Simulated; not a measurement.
# What PBE and B2PLYP cost for Be5Se5

Be5Se5 has 10 atoms, and is taken here as neutral and with spin multiplicity 3, which need not be its ground state. A run at the B2PLYP/def2-TZVP level (335 basis functions) took 99 s, on 4 threads of an Arm Neoverse V2, building on an earlier run. Every run below took under five minutes.

Neighbour distances: Be–Se 2.04 to 2.30 Å, Be–Be 2.21 to 2.34 Å. Single points, run with an electronic-structure code. Settings: unrestricted; no search from other starts. Hardware for each run: 4 threads of an Arm Neoverse V2.

| Method | Basis | Energy (hartree) | Wall time | Notes |
| --- | --- | --- | --- | --- |
| PBE-D4 | def2-TZVP (335 functions) | −12080.00481 | 25 s | started from an earlier run |
| r²SCAN-D4 | def2-TZVP (335 functions) | −12081.84091 | 60 s | started from an earlier run |
| HF | STO-3G (115 functions) | −11940.58176 | 5.5 s |  |
| PBE0-D4 | def2-TZVP (335 functions) | −12080.41139 | 60 s | started from an earlier run |
| B2PLYP | def2-TZVP (335 functions) | −12079.95417 | 99 s | 45 frozen orbitals; started from an earlier run |

No ratio to PBE-D4/def2-TZVP is drawn for r²SCAN-D4/def2-TZVP, PBE0-D4/def2-TZVP or B2PLYP/def2-TZVP, because of a start from an earlier run.

The B2PLYP/def2-TZVP run was launched with `dft run in.yaml --threads 4 --pin off --events-out ev --progress --plain --max-ram 6963MiB`.

Each time is the wall time of a single run on a host shared with other jobs, which makes it rough. The times of the program are those of a development build of December 2026. The results hold for the settings shown, and need not be converged.
